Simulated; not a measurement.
# BSi2ClF at 2 levels of theory: results, times and hardware

BSi2ClF (SMILES F[Si](Cl)B=[Si]) has 5 atoms, and is taken here as neutral and with spin multiplicity 2. A run at the r²SCAN-D4/def2-SVP level (82 basis functions) needed 4.2 s, on 1 thread of an Intel Xeon Platinum 8488C (Sapphire Rapids).

Neighbour distances: Si–Cl 2.06 Å, Si–F 1.63 Å, B–Si 1.81 to 1.85 Å. Single points, computed with an electronic-structure code. Settings: unrestricted. Hardware for each run: 1 thread of an Intel Xeon Platinum 8488C (Sapphire Rapids).

| Method | Basis | Energy (hartree) | Wall time | Notes |
| --- | --- | --- | --- | --- |
| r²SCAN-D4 | def2-SVP (82 functions) | −1163.27511 | 4.2 s | no search from other starts |
| HF | STO-3G (37 functions) | −1148.07160 | 3.9 s |  |

No ratio is drawn from the two times, since the runs differ in settings. ⟨S²⟩ of the unrestricted determinant reaches 1.45, against 0.75 for a pure spin state.

The r²SCAN-D4/def2-SVP run was launched with `dft run input.yaml --threads 1 --pin off --max-ram 2610MiB --events-out events.jsonl --progress --plain --runs-dir runs`.

Times are wall-clock times, each measured once on a host shared with other jobs, which makes it rough. The times of the program are those of a development build of December 2026. Unless noted, its times include a search for a lower state from other starts. The results hold for the settings shown, and need not be converged.
